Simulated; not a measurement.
# Timings for AlBSnSiH2: HF and r²SCAN

AlBSnSiH2 has 6 atoms, and is taken here as neutral and with spin multiplicity 1. A run at the r²SCAN-D4/def2-SVP level (86 basis functions) needed 1.5 s, on 1 thread of an Intel Xeon 6975P-C (Granite Rapids). Every run below took under ten seconds.

Neighbour distances include: B–Sn 2.08 Å, Al–Si 2.53 Å, B–Si 1.90 Å, Al–B 2.08 Å. Single points, run with an electronic-structure code. Hardware for each run: 1 thread of an Intel Xeon 6975P-C (Granite Rapids).

| Method | Basis | Energy (hartree) | HOMO–LUMO gap (eV) | Wall time | Notes |
| --- | --- | --- | --- | --- | --- |
| r²SCAN-D4 | def2-SVP (86 functions) | −772.00205 | 1.69 | 1.5 s | no search from other starts; core potential |
| HF | STO-3G (52 functions) | −6513.23941 | – | 0.88 s |  |

No cost ratio is given, since the runs differ in settings.

The r²SCAN-D4/def2-SVP run was launched with `dft run input.yaml --threads 1 --pin off --max-ram 2610MiB --events-out events.jsonl --progress --plain --runs-dir runs`.

Each time is the wall time of a single run on a shared host, where other jobs can slow it. The program was a development build of December 2026, and later builds may differ in speed. Unless noted, its times include a search for a lower state from other starts. Results belong to these settings; their convergence is not shown here.
